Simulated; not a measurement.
# Zr2Ni: results and run times by method

The system is a crystal of composition Zr2Ni. A relaxation of cell and atoms at the r²SCAN level (3 atoms, 6×6×4 k mesh) finished in 6.0 min, on 1 thread of an Arm Neoverse V2.

Starting cell: 3 atoms, space group P6/mmm, edges of 3.848, 3.848 and 4.155 Å, angles of 90°, 90° and 120°, 17.76 Å³ per atom. Relaxations of cell and atoms, run with an electronic-structure code. Settings: a 6×6×4 k mesh.

| Method | Basis | Relaxed volume (Å³/atom) | Gap (eV) | Wall time | Hardware | Notes |
| --- | --- | --- | --- | --- | --- | --- |
| PBE | PAW, 420 eV | 17.87 | none | 21 s | 1 thread, Intel Xeon 6975P-C (Granite Rapids) | no spin polarisation |
| r²SCAN | PAW, 500 eV | 17.43 | none | 6.0 min | 1 thread, Arm Neoverse V2 | spin-polarised; also populations |

No ratio is drawn from the two times, since the runs differ in hardware and settings.

The r²SCAN run was launched with `dft run input.yaml --threads 1 --pin off --max-ram 3072MiB --backend cpu --events-out ev --progress --plain --runs-dir out`.

Each time is the wall time of a single run on a host shared with other jobs, which makes it rough. The times of the program are those of a development build of December 2026. Some runs may not have reached the lowest state. The results hold for the settings shown, and need not be converged.
